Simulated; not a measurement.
The cost of calculations on BSi3H6Cl

BSi3H6Cl (SMILES B[SiH]=[Si]([SiH3])Cl) has 11 atoms, and is taken here as neutral and with spin multiplicity 1. A run at the r²SCAN-D4/def2-SVP level (116 basis functions) finished in 2.2 s, on 2 threads of an Intel Xeon Platinum 8259CL (Cascade Lake). Every run below took under ten seconds.

Neighbour distances include: Si–Cl 2.08 Å, Si–Si 2.24 to 2.31 Å, B–Si 1.89 Å, Si–H 1.47 to 1.48 Å. Single points, computed with an electronic-structure code. Each one ran with 2 threads of an Intel Xeon Platinum 8259CL (Cascade Lake).

Method     Basis                     Energy (hartree)  HOMO–LUMO gap (eV)  Wall time  Notes
r²SCAN-D4  def2-SVP (116 functions)  −1356.53579       1.91                2.2 s      no search from other starts
HF         STO-3G (47 functions)     −1339.20368       –                   0.42 s

No cost ratio is given, since the runs differ in settings.

The r²SCAN-D4/def2-SVP run was launched with:
    dft run input.yaml --threads 2 --pin off --max-ram 4350MiB --events-out events.jsonl --progress --plain --runs-dir runs

Times are wall-clock times, each measured once on a shared host, where other jobs can slow it. The times of the program are those of a development build of December 2026. Unless noted, its times include a search for a lower state from other starts. The results hold for the settings shown, and need not be converged.
